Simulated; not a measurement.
# BaMg2Ge2: results and run times by method

The system is a crystal of composition BaMg2Ge2. A relaxation of cell and atoms at the r²SCAN level (5 atoms, 12×12×12 k mesh) finished in 3.8 min, on 1 thread of an Arm Neoverse V2.

Starting cell: 5 atoms, space group I4/mmm, edges of 6.583 Å, angles of 138.5°, 138.5° and 60.2°, 24.81 Å³ per atom. Relaxations of cell and atoms, run with an electronic-structure code. Settings: a 12×12×12 k mesh; no spin polarisation.

| Method | Basis | Relaxed volume (Å³/atom) | Gap (eV) | Wall time | Hardware |
| --- | --- | --- | --- | --- | --- |
| PBE | PAW, 420 eV | 25.23 | none | 99 s | 1 thread, Intel Xeon Platinum 8488C (Sapphire Rapids) |
| r²SCAN | PAW, 500 eV | 24.74 | none | 3.8 min | 1 thread, Arm Neoverse V2 |

No ratio is drawn from the two times, since the runs differ in hardware and settings.

The r²SCAN run was launched with `dft run input.yaml --threads 1 --pin off --max-ram 2560MiB --backend cpu --events-out ev --progress --plain --runs-dir out`.

Each time is the wall time of a single run on a host shared with other jobs, which makes it rough. The program was a development build of December 2026, and later builds may differ in speed. Results belong to these settings; their convergence is not shown here.
